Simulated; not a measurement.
# How long does r²SCAN take for Mn2As2O7?

The system is a crystal of composition Mn2As2O7. A run at the r²SCAN level (11 atoms, 4×4×5 k mesh) finished in 5.5 s, on 4 threads of an AMD EPYC 9R45 (Zen 5). Every run below took under ten seconds.

Cell: 11 atoms, space group C2/m, edges of 5.527, 5.527 and 4.800 Å, angles of 97.7°, 97.7° and 104.8°, 12.57 Å³ per atom. Single points with forces and stress, computed with an electronic-structure code. Settings: a 4×4×5 k mesh; no spin polarisation. Each run used 4 threads of an AMD EPYC 9R45 (Zen 5).

| Method | Basis | Gap (eV) | Pressure (GPa) | Largest force (eV/Å) | Wall time |
| --- | --- | --- | --- | --- | --- |
| PBE | PAW (an earlier set), 420 eV | none | −0.4 | 2.782 | 2.3 s |
| r²SCAN | PAW (an earlier set), 500 eV | none | −7.0 | 1.786 | 5.5 s |

No cost ratio is given, since the runs differ in settings. The forces show that the atoms are well away from equilibrium.

The r²SCAN run was launched with `dft run input.yaml --threads 4 --pin off --max-ram 10240MiB --backend cpu --events-out ev --progress --plain --runs-dir out`.

Times are wall-clock times, each measured once on a host shared with other jobs, which makes it rough. The program was a development build of December 2026, and later builds may differ in speed. Results belong to these settings; their convergence is not shown here.
